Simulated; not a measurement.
# How long does r²SCAN take for C2H3InNa?

C2H3InNa (SMILES [CH2][CH]1[Na-][In+]1) has 7 atoms, and is taken here as neutral and with spin multiplicity 2. A run at the r²SCAN-D4/def2-SVP level (84 basis functions) finished in 3.3 s, on 2 threads of an Arm Neoverse V1. Every run below took under ten seconds.

Neighbour distances include: Na–In 3.21 Å, In–C 2.32 Å, Na–C 2.83 Å, C–C 1.34 Å. Single points, computed with an electronic-structure code. Settings: unrestricted. Hardware for each run: 2 threads of an Arm Neoverse V1.

| Method | Basis | Energy (hartree) | Wall time | Notes |
| --- | --- | --- | --- | --- |
| r²SCAN-D4 | def2-SVP (84 functions) | −430.27167 | 3.3 s | no search from other starts; core potential |
| HF | STO-3G (49 functions) | −5919.12559 | 1.7 s |  |

No cost ratio is given, since the runs differ in settings. ⟨S²⟩ of the unrestricted determinant reaches 1.00, against 0.75 for a pure spin state.

The r²SCAN-D4/def2-SVP run was launched with `dft run input.yaml --threads 2 --pin off --max-ram 4350MiB --events-out events.jsonl --progress --plain --runs-dir runs`.

Each time is the wall time of a single run on a host shared with other jobs, which makes it rough. The program was a development build of December 2026, and later builds may differ in speed. Unless noted, its times include a search for a lower state from other starts. Results belong to these settings; their convergence is not shown here.
